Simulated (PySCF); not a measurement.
# The cost of calculations on C6H13

C6H13 (SMILES C[C+](C)C(C)C) has 19 atoms, and is taken here with a charge of +1 and with spin multiplicity 1. An NMR calculation at the PBE0/pcSseg-1 level (167 basis functions) needed 34 s in PySCF, on 1 thread of an Arm Neoverse N1.

Neighbour distances: C–C 1.45 to 1.56 Å, C–H 1.09 to 1.10 Å. NMR calculations with field gradients, computed with PySCF 2.14.0 (with in-house routines). Settings: density fitting. Each run used 1 thread of an Arm Neoverse N1.

| Method | Basis | Mean C shielding (ppm) | Mean H shielding (ppm) | HOMO–LUMO gap (eV) | Wall time | Notes |
| --- | --- | --- | --- | --- | --- | --- |
| PW91 | cc-pVDZ (149 functions) | 104.1 | 28.64 | 3.98 | 45 s | also a triplet excitation |
| PBE0 | pcSseg-1 (167 functions) | 92.1 | 28.70 | 6.33 | 34 s |  |
| ωB97X | pcSseg-0 (80 functions) | 100.1 | 30.22 | 10.93 | 15 s |  |

No ratio to PW91/cc-pVDZ is drawn for PBE0/pcSseg-1 or ωB97X/pcSseg-0, since the runs differ in settings.

Times are wall-clock times, each measured once on a host shared with other jobs, which makes it rough. The results hold for the settings shown, and need not be converged.
